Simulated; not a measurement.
# Cu2S at 5 levels of theory: results, times and hardware

The system is a crystal of composition Cu2S. A run at the HSE06 level (6 atoms, 4×4×4 k mesh) finished in 2.0 min, on 4 threads of an Arm Neoverse V1. Every run below took under five minutes.

Cell: 6 atoms, space group R-3m, edges of 4.949 Å, angles of 89.6°, 89.6° and 90.3°, 20.20 Å³ per atom. Single points with forces and stress, computed with an electronic-structure code. Settings: a 4×4×4 k mesh; no spin polarisation.
- PBE (plane waves to 420 eV with PAW): 5.3 s on 4 threads of an Arm Neoverse N1; gap 0.88 eV, pressure 2.5 GPa, largest force 0.246 eV/Å
- r²SCAN (plane waves to 500 eV with PAW): 12 s on 2 threads of an Arm Neoverse V2; gap 1.04 eV, pressure 0.0 GPa, largest force 0.000 eV/Å
- HSE06 (plane waves to 420 eV with PAW; also bands on a path and fields on a grid): 2.0 min on 4 threads of an Arm Neoverse V1; gap 1.97 eV, pressure 2.5 GPa, largest force 0.011 eV/Å
- PBE0 (plane waves to 420 eV with PAW; also bands on a path and fields on a grid): 2.0 min on 4 threads of an Arm Neoverse V1; gap 2.64 eV, pressure 2.4 GPa, largest force 0.006 eV/Å

No ratio to PBE is drawn for r²SCAN, HSE06 or PBE0, since the runs differ in hardware and settings. The gap is 1.09 eV wider with HSE06 than with PBE.

Starting cell: 6 atoms, edges of 5.110, 5.110 and 5.119 Å, angles of 91.3°, 91.3° and 88.3°, 22.26 Å³ per atom. Relaxations of cell and atoms, run with an electronic-structure code. Settings: a 4×4×4 k mesh; no spin polarisation. Each one ran with 4 threads of an Arm Neoverse V1.
- LDA (plane waves to 420 eV with PAW; also fields on a grid): 28 s; relaxed volume 18.21 Å³/atom, gap 0.44 eV
- r²SCAN (plane waves to 500 eV with PAW): 48 s; relaxed volume 20.20 Å³/atom, gap 1.04 eV

No ratio is drawn from the two times, since the runs differ in settings.

The HSE06 run was launched with `dft run input.yaml --threads 4 --pin off --max-ram 5529MiB --backend cpu --events-out ev --progress --plain --runs-dir out`.

Each time is the wall time of a single run on a shared host, where other jobs can slow it. The program was a development build of December 2026, and later builds may differ in speed. Gaps are read on the k mesh, which can miss the band edges. Results belong to these settings; their convergence is not shown here.
